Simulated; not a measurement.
Li2O: results and run times by method

The system is a crystal of composition Li2O. A run at the HSE06 level (6 atoms, 4×4×6 k mesh) took 8.0 min, on 1 thread of an Intel Xeon Platinum 8259CL (Cascade Lake). Every run below took under ten minutes.

Cell: 6 atoms, space group P4_2/mnm, edges of 4.326, 4.326 and 3.083 Å, angles of 90°, 9.61 Å³ per atom. Single points, run with an electronic-structure code. Settings: no spin polarisation. Each run used 1 thread of an Intel Xeon Platinum 8259CL (Cascade Lake).

Method  Basis        k mesh  Gap (eV)  Pressure (GPa)  Largest force (eV/Å)  Wall time  Notes
PBE     PAW, 420 eV  6×6×8   3.50      0.0             0.002                 1.7 min    also forces, stress, bands on a path, DOS, Bader charges, populations and fields on a grid
r²SCAN  PAW, 500 eV  6×6×8   4.07      –               –                     13 s       started from an earlier run; also analysis of states
HSE06   PAW, 420 eV  4×4×6   5.05      −2.4            0.029                 8.0 min    also forces, stress, bands on a path, DOS and populations

No ratio to PBE is drawn for r²SCAN or HSE06, since the runs differ in settings.

The HSE06 run was launched with:
    dft run input.yaml --threads 1 --pin off --max-ram 2560MiB --backend cpu --events-out ev --progress --plain --runs-dir out

Times are wall-clock times, each measured once on a host shared with other jobs, which makes it rough. The program was a development build of December 2026, and later builds may differ in speed. Gaps are read on the k mesh, which can miss the band edges. Results belong to these settings; their convergence is not shown here.
